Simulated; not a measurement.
# What HF and r²SCAN cost for CH3BrClSi

CH3BrClSi (SMILES Cl[SiH+]CBr) has 7 atoms, and is taken here with a charge of +1 and with spin multiplicity 1. A run at the r²SCAN-D4/def2-SVP level (97 basis functions) took 4.5 s, on 1 thread of an Intel Xeon Platinum 8259CL (Cascade Lake).

Neighbour distances include: C–Br 2.00 Å, Si–Cl 1.94 Å, Si–C 1.89 Å, Si–H 1.45 Å. Single points, run with an electronic-structure code. Each run used 1 thread of an Intel Xeon Platinum 8259CL (Cascade Lake).
- r²SCAN-D4 (def2-SVP, 97 functions; no search from other starts): 4.5 s; energy −3362.82132 hartree, HOMO–LUMO gap 3.22 eV
- HF (STO-3G, 44 functions): 0.65 s; energy −3323.80702 hartree

No cost ratio is given, since the runs differ in settings.

The r²SCAN-D4/def2-SVP run was launched with `dft run input.yaml --threads 1 --pin off --max-ram 2610MiB --events-out events.jsonl --progress --plain --runs-dir runs`.

Times are wall-clock times, each measured once on a shared host, where other jobs can slow it. The times of the program are those of a development build of December 2026. Unless noted, its times include a search for a lower state from other starts. Results belong to these settings; their convergence is not shown here.
